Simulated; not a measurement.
# The cost of calculations on MgNH4Cl

MgNH4Cl has 7 atoms, and is taken here as neutral and with spin multiplicity 1. A run at the CCSD(T)/def2-TZVPP level (161 basis functions) took 18 s, on 2 threads of an Intel Xeon at 2.3 GHz.

Neighbour distances: Mg–Cl 2.24 Å, Mg–N 2.18 Å, Mg–H 1.71 Å, N–H 1.01 to 1.02 Å. Single points, run with an electronic-structure code. Each run used 2 threads of an Intel Xeon at 2.3 GHz.

| Method | Basis | Energy (hartree) | Correlation energy (hartree) | HOMO–LUMO gap (eV) | Wall time | Notes |
| --- | --- | --- | --- | --- | --- | --- |
| BLYP-D4 | def2-TZVPP (161 functions) | −717.55345 | – | – | 1.3 s |  |
| PBE-D4 | def2-TZVPP (161 functions) | −717.18226 | – | – | 1.5 s |  |
| B97M-V | def2-TZVPP (161 functions) | −717.40462 | – | – | 4.6 s |  |
| r²SCAN-D4 | def2-TZVPP (161 functions) | −717.48137 | – | – | 2.4 s |  |
| HF | STO-3G (27 functions) | −707.86944 | – | – | 0.11 s |  |
| B3LYP-D4 | def2-TZVPP (161 functions) | −717.62004 | – | – | 1.7 s |  |
| PBE0-D4 | def2-TZVPP (161 functions) | −717.24673 | – | 6.57 | 2.2 s |  |
| ωB97M-V | def2-TZVPP (161 functions) | −717.50327 | – | – | 6.0 s |  |
| PBE-QIDH | def2-TZVPP (161 functions) | −717.12270 | – | – | 3.7 s | 7 frozen orbitals |
| MP2 | def2-QZVPP (310 functions) | −716.75844 | −0.70776 | – | 9.0 s | 7 frozen orbitals |
| RPA@PBE | def2-TZVPP (161 functions) | −717.02469 | −1.02661 | – | 3.0 s | 7 frozen orbitals |
| CCSD(T) | def2-TZVPP (161 functions) | −716.71532 | −0.68945 | – | 18 s | 7 frozen orbitals |

At the same numerical settings on the same kind of machine, PBE-QIDH/def2-TZVPP took about 2.5 times as long as PBE-D4/def2-TZVPP, RPA@PBE/def2-TZVPP about 2.0 times and CCSD(T)/def2-TZVPP about 12 times. No ratio to PBE-D4/def2-TZVPP is drawn for MP2/def2-QZVPP, since the runs differ in settings.

The CCSD(T)/def2-TZVPP run was launched with `dft run in.yaml --threads 2 --pin off --events-out ev --progress --plain --max-ram 4352MiB`.

Times are wall-clock times, each measured once on a shared host, where other jobs can slow it. The times of the program are those of a development build of December 2026. Unless noted, its times include a search for a lower state from other starts. The results hold for the settings shown, and need not be converged.
